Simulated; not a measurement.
What r²SCAN and CCSD(T) cost for C4H4BN

C4H4BN (SMILES BCC#CC#N) has 10 atoms, and is taken here as neutral and with spin multiplicity 1. A run at the CCSD(T)/def2-SVP level (104 basis functions) needed 6.0 s, on 2 threads of an Intel Xeon 6975P-C (Granite Rapids). Every run below took under ten seconds.

Neighbour distances include: C–N 1.17 Å, C–C 1.22 to 1.45 Å, B–C 1.58 Å, C–H 1.11 Å. Single points, run with an electronic-structure code. Hardware for each run: 2 threads of an Intel Xeon 6975P-C (Granite Rapids).

Method   Basis                       Energy (hartree)  Correlation energy (hartree)  Wall time  Notes
MP2      def2-TZVPP (242 functions)  −233.82527        −0.89947                      4.5 s      6 frozen orbitals
CCSD(T)  def2-SVP (104 functions)    −233.47602        −0.81203                      6.0 s      6 frozen orbitals

No ratio is drawn from the two times, since the runs differ in settings.

Another geometry was used too. Neighbour distances include: C–N 1.15 Å, C–C 1.21 to 1.44 Å, B–C 1.58 Å, C–H 1.10 Å. Single point, run with an electronic-structure code. Settings: def2-SVP (104 functions); no search from other starts. r²SCAN-D4 took 1.3 s on 2 threads of an Intel Xeon 6975P-C (Granite Rapids). Result: energy −234.00064 hartree, HOMO–LUMO gap 4.35 eV.

The CCSD(T)/def2-SVP run was launched with:
    dft run input.yaml --threads 2 --pin off --max-ram 5220MiB --events-out events.jsonl --progress --plain --runs-dir runs

Times are wall-clock times, each measured once on a shared host, where other jobs can slow it. The program was a development build of December 2026, and later builds may differ in speed. Unless noted, its times include a search for a lower state from other starts. Results belong to these settings; their convergence is not shown here.
